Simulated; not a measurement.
# B2SiH5 at 6 levels of theory: results, times and hardware

B2SiH5 has 8 atoms, and is taken here with a charge of −1 and with spin multiplicity 1. A run at the CCSD(T)/def2-TZVPPD level (207 basis functions) needed 25 s, on 2 threads of an Intel Xeon 6975P-C (Granite Rapids). Every run below took under a minute.

Neighbour distances: B–Si 1.88 to 2.42 Å, B–B 1.62 Å, Si–H 1.49 to 1.52 Å, B–H 1.20 to 1.22 Å. Single points, run with an electronic-structure code. Settings: def2-TZVPPD (207 functions). Each run used 2 threads of an Intel Xeon 6975P-C (Granite Rapids).

| Method | Energy (hartree) | Correlation energy (hartree) | HOMO–LUMO gap (eV) | Wall time | Notes |
| --- | --- | --- | --- | --- | --- |
| PBE-D4 | −341.95607 | – | – | 2.2 s |  |
| r²SCAN-D4 | −342.12810 | – | – | 3.1 s |  |
| B3LYP-D4 | −342.23847 | – | – | 2.3 s |  |
| PBE0-D4 | −341.99616 | – | 4.35 | 1.9 s |  |
| ωB97M-V | −342.12356 | – | – | 5.5 s |  |
| CCSD(T) | −341.59647 | −0.43527 | – | 25 s | 7 frozen orbitals |

With matching settings and hardware, r²SCAN-D4 took about 1.4 times as long as PBE-D4, ωB97M-V about 2.6 times and CCSD(T) about 11 times.

The CCSD(T) run was launched with `dft run in.yaml --threads 2 --pin off --events-out ev --progress --plain --max-ram 4352MiB`.

Each time is the wall time of a single run on a shared host, where other jobs can slow it. The program was a development build of December 2026, and later builds may differ in speed. Unless noted, its times include a search for a lower state from other starts. The results hold for the settings shown, and need not be converged.
